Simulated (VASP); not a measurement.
# The cost of calculations on PbTeF

The system is a crystal of composition PbTeF. A run at the r²SCAN level (6 atoms, 8×8×5 k mesh) took 12 min in VASP, with 1 MPI rank on an AMD EPYC (Zen 5).

Cell: 6 atoms, space group P4/nmm, edges of 4.275, 4.275 and 7.524 Å, angles of 90°, 22.92 Å³ per atom. Single point with forces, stress and fields on a grid, run with VASP 6.6.1. Settings: plane waves to 660 eV with PAW (F, Pb_d, Te); an 8×8×5 k mesh; no spin polarisation. r²SCAN took 12 min with 1 MPI rank on an AMD EPYC (Zen 5). Result: no gap, pressure 1.3 GPa, largest force 0.958 eV/Å.

The forces show that the atoms are well away from equilibrium. The time of r²SCAN includes a first step with PBE, which took 3.1 min.

Another cell: 6 atoms, space group P4/nmm, edges of 4.065, 4.065 and 8.441 Å, angles of 90°, 23.25 Å³ per atom. Single point with forces, stress and fields on a grid, run with VASP 6.6.1. Settings: plane waves to 600 eV with PAW (F, Pb_d, Te); an 8×8×4 k mesh; no spin polarisation. PBE took 2.6 min with 1 MPI rank on an Intel Xeon. Result: no gap, pressure 60.3 GPa, largest force 17.770 eV/Å.

The forces show that the atoms are well away from equilibrium.

Each step of the r²SCAN run was launched with `mpirun -np 1 vasp_std > vasp.out`.

Times are wall-clock times, each measured once on a host shared with other jobs, which makes it rough. Results belong to these settings; their convergence is not shown here.
